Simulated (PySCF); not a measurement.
# What WP04 and B3LYP cost for C4H10OSi

C4H10OSi (SMILES OC1CC[SiH2]C1) has 16 atoms, and is taken here as neutral and with spin multiplicity 1. A run at the B3LYP/def2-SVP level (138 basis functions) finished in 7.3 s in PySCF, on 1 thread of an Intel Xeon Platinum 8488C (Sapphire Rapids). Every run below took under a minute.

Neighbour distances include: Si–C 1.90 to 1.91 Å, C–O 1.41 Å, C–C 1.53 Å, Si–H 1.46 to 1.47 Å. NMR calculation, computed with PySCF 2.14.0 (with in-house routines). Settings: pcSseg-1 (159 functions); density fitting; continuum solvent, cyclohexane. WP04 took 18 s on 1 thread of an Intel Xeon Platinum 8488C (Sapphire Rapids). Result: mean C shielding 136.5 ppm, mean H shielding 30.19 ppm, HOMO–LUMO gap 7.90 eV.

The geometry is the same as above. Single point, run with PySCF 2.14.0 (with in-house routines). Settings: def2-SVP (138 functions); density fitting; continuum solvent, cyclohexane. B3LYP took 7.3 s on 1 thread of an Intel Xeon Platinum 8488C (Sapphire Rapids). Result: energy −522.91660 hartree, HOMO–LUMO gap 8.07 eV, dipole 1.41 D.

Times are wall-clock times, each measured once on a host shared with other jobs, which makes it rough. Results belong to these settings; their convergence is not shown here.
